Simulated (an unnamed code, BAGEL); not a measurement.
The cost of calculations on C2H5AlS

C2H5AlS (SMILES C=[C]([AlH2])S) has 9 atoms, and is taken here as neutral and with spin multiplicity 3, which need not be its ground state. A run at the ωB97X/cc-pVDZ level (89 basis functions) needed 5.0 s in the unnamed code, on 2 threads of an Arm Neoverse V2. Every run below took under ten seconds.

Neighbour distances include: C–S 1.76 Å, Al–C 1.94 Å, C–C 1.34 Å, S–H 1.34 Å. Single point, computed with the unnamed code. Settings: cc-pVDZ (89 functions); restricted open-shell; no search from other starts. ωB97X took 5.0 s on 2 threads of an Arm Neoverse V2. Result: energy −719.63956 hartree.

Neighbour distances include: C–S 1.76 Å, Al–C 1.94 Å, C–C 1.34 Å, S–H 1.34 Å. Single point, computed with BAGEL 1.2.2. Settings: cc-pVDZ (89 functions); unrestricted; density fitting with qzvpp-jkfit. HF took 2.9 s on 1 thread of an AMD EPYC 9R45 (Zen 5). Result: energy −717.95761 hartree, dipole 0.65 D.

The ωB97X run was launched with:
    dft run in.yaml --threads 2 --pin off --events-out ev --progress --plain --max-ram 4352MiB

Times are wall-clock times, each measured once on a host shared with other jobs, which makes it rough. The times of the unnamed code are those of a development build of December 2026. The results hold for the settings shown, and need not be converged.
